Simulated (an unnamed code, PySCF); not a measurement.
# The cost of calculations on C8H7F

C8H7F (SMILES FC12C=CC3C(C=C1)C32) has 16 atoms, and is taken here as neutral and with spin multiplicity 1. A run at the CCSD(T)/def2-SVP level (161 basis functions) needed 26 s in the unnamed code, on 4 threads of an Arm Neoverse V1.

Neighbour distances: C–F 1.37 Å, C–C 1.35 to 1.60 Å, C–H 1.09 Å. Single points, run with the unnamed code. Each one ran with 4 threads of an Arm Neoverse V1.
- MP2 (def2-TZVPP, 377 functions; 9 frozen orbitals): 18 s; energy −408.04180 hartree, correlation energy −1.52370 hartree
- CCSD(T) (def2-SVP, 161 functions; 9 frozen orbitals): 26 s; energy −407.40149 hartree, correlation energy −1.34089 hartree

No cost ratio is given, since the runs differ in settings.

Neighbour distances: C–F 1.37 Å, C–C 1.35 to 1.60 Å, C–H 1.09 Å. NMR calculation, computed with PySCF 2.14.0 (with in-house routines). Settings: pcSseg-1 (188 functions); density fitting; PBE0. Result: mean C shielding 84.2 ppm, mean H shielding 26.72 ppm, HOMO–LUMO gap 6.70 eV.

Another geometry was used too. Neighbour distances: C–F 1.37 Å, C–C 1.33 to 1.56 Å, C–H 1.07 to 1.08 Å. Single point, run with the unnamed code. Settings: def2-SVP (161 functions); no search from other starts. r²SCAN-D4 took 2.5 s on 4 threads of an Arm Neoverse V1. Result: energy −408.29668 hartree.

The CCSD(T)/def2-SVP run was launched with `dft run input.yaml --threads 4 --pin off --max-ram 7830MiB --events-out events.jsonl --progress --plain --runs-dir runs`.

Each time is the wall time of a single run on a shared host, where other jobs can slow it. The unnamed code was a development build of December 2026, and later builds may differ in speed. Unless noted, its times include a search for a lower state from other starts. Results belong to these settings; their convergence is not shown here.
